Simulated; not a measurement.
# Timings for YAl3N4: PBE, r²SCAN and more

The system is a crystal of composition YAl3N4. A relaxation of cell and atoms at the r²SCAN level (8 atoms, 6×6×6 k mesh) finished in 50 s, on 8 threads of an Intel Xeon Platinum 8259CL (Cascade Lake). Every run below took under a minute.

Starting cell: 8 atoms, space group Imm2, edges of 3.284, 5.688 and 6.139 Å, angles of 117.6°, 105.5° and 90°, 12.11 Å³ per atom. Relaxations of cell and atoms, run with an electronic-structure code. Settings: a 6×6×6 k mesh; no spin polarisation.

| Method | Basis | Relaxed volume (Å³/atom) | Gap (eV) | Wall time | Hardware |
| --- | --- | --- | --- | --- | --- |
| LDA | PAW (an earlier set), 420 eV | 11.32 | 2.10 | 11 s | 8 threads, Intel Xeon 6975P-C (Granite Rapids) |
| PBE | PAW (an earlier set), 420 eV | 11.87 | 1.82 | 14 s | 8 threads, Intel Xeon 6975P-C (Granite Rapids) |
| r²SCAN | PAW (an earlier set), 500 eV | 11.62 | 2.41 | 50 s | 8 threads, Intel Xeon Platinum 8259CL (Cascade Lake) |

No ratio to PBE is drawn for r²SCAN, since the runs differ in hardware and settings.

The r²SCAN run was launched with `dft run input.yaml --threads 8 --pin off --max-ram 22528MiB --backend cpu --events-out ev --progress --plain --runs-dir out`.

Times are wall-clock times, each measured once on a host shared with other jobs, which makes it rough. The times of the program are those of a development build of December 2026. Gaps are read on the k mesh, which can miss the band edges. The results hold for the settings shown, and need not be converged.
